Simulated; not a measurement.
# How long does CCSDT(Q) take for Ge2F?

Ge2F has 3 atoms, and is taken here as neutral and with spin multiplicity 4, which need not be its ground state. A run at the CCSDT(Q)/cc-pVDZ level (68 basis functions) needed 2.1 min, on 1 thread of an Intel Xeon Platinum 8259CL (Cascade Lake).

Neighbour distances: Ge–Ge 2.41 Å, Ge–F 2.01 Å. Single points, computed with an electronic-structure code. Settings: cc-pVDZ (68 functions); unrestricted. Each one ran with 1 thread of an Intel Xeon Platinum 8259CL (Cascade Lake).

| Method | Energy (hartree) | Correlation energy (hartree) | Wall time | Notes |
| --- | --- | --- | --- | --- |
| BLYP | −4253.84696 | – | 13 s |  |
| PBE | −4253.01258 | – | 17 s |  |
| r²SCAN | −4253.66534 | – | 21 s |  |
| HF | −4250.07560 | – | 34 s |  |
| B3LYP | −4253.81844 | – | 14 s |  |
| PBE0 | −4253.11186 | – | 15 s |  |
| ωB97M-V | −4253.48222 | – | 47 s |  |
| B2PLYP | −4252.82389 | – | 20 s | 29 frozen orbitals |
| RPA@PBE | −4250.53028 | −0.50586 | 14 s | 29 frozen orbitals |
| CCSD(T) | −4250.41080 | −0.33520 | 41 s | 29 frozen orbitals |
| CCSDT(Q) | −4250.41281 | −0.33718 | 2.1 min | 29 frozen orbitals |

No ratio to PBE is drawn for the higher levels, because of searches for a lower state. A busy host probably lengthened the run of HF.

The CCSDT(Q) run was launched with `dft run in.yaml --threads 1 --pin off --events-out ev --progress --plain --max-ram 2393MiB`.

Times are wall-clock times, each measured once on a host shared with other jobs, which makes it rough. The program was a development build of December 2026, and later builds may differ in speed. Unless noted, its times include a search for a lower state from other starts. Results belong to these settings; their convergence is not shown here.
